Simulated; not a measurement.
# What PBE and PBE-QIDH cost for Pd3H5

Pd3H5 has 8 atoms, and is taken here as neutral and with spin multiplicity 4, which need not be its ground state. A run at the PBE-QIDH/def2-TZVP level (150 basis functions) took 24 s, on 2 threads of an Arm Neoverse V2, building on an earlier run. Every run below took under five minutes.

Neighbour distances: Pd–Pd 2.60 to 2.70 Å, Pd–H 1.71 to 1.81 Å. Single points, run with an electronic-structure code. Settings: def2-TZVP (150 functions); unrestricted; no search from other starts; core potential; started from an earlier run. Each one ran with 2 threads of an Arm Neoverse V2.

| Method | Energy (hartree) | Wall time | Notes |
| --- | --- | --- | --- |
| PBE-D4 | −386.76593 | 7.5 s |  |
| B97M-V | −386.65342 | 30 s |  |
| r²SCAN-D4 | −386.83534 | 15 s |  |
| HF | −383.95667 | 9.0 s |  |
| PBE0-D4 | −386.65051 | 10 s |  |
| r²SCANh-D4 | −386.76648 | 14 s |  |
| ωB97M-V | −386.41103 | 1.8 min |  |
| PBE-QIDH | −386.24541 | 24 s | no frozen orbitals |

No ratio to PBE-D4 is drawn for the higher levels, because of a start from an earlier run.

The PBE-QIDH run was launched with `dft run in.yaml --threads 2 --pin off --events-out ev --progress --plain --max-ram 4352MiB`.

Times are wall-clock times, each measured once on a shared host, where other jobs can slow it. The program was a development build of December 2026, and later builds may differ in speed. Results belong to these settings; their convergence is not shown here.
